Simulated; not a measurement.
# Timings for CH5AlOSi: HF and r²SCAN

CH5AlOSi (SMILES O=[SiH][CH2][AlH2]) has 9 atoms, and is taken here as neutral and with spin multiplicity 1. A run at the r²SCAN-D4/def2-SVP level (89 basis functions) finished in 1.6 s, on 2 threads of an Arm Neoverse V1. Every run below took under ten seconds.

Neighbour distances include: Si–O 1.51 Å, Si–C 1.90 Å, Al–C 1.99 Å, Si–H 1.46 Å. Single points, run with an electronic-structure code. Each run used 2 threads of an Arm Neoverse V1.

| Method | Basis | Energy (hartree) | Wall time | Notes |
| --- | --- | --- | --- | --- |
| r²SCAN-D4 | def2-SVP (89 functions) | −647.86966 | 1.6 s | no search from other starts |
| HF | STO-3G (33 functions) | −638.69892 | 0.12 s |  |

No cost ratio is given, since the runs differ in settings.

The r²SCAN-D4/def2-SVP run was launched with `dft run input.yaml --threads 2 --pin off --max-ram 4350MiB --events-out events.jsonl --progress --plain --runs-dir runs`.

Each time is the wall time of a single run on a host shared with other jobs, which makes it rough. The program was a development build of December 2026, and later builds may differ in speed. Unless noted, its times include a search for a lower state from other starts. The results hold for the settings shown, and need not be converged.
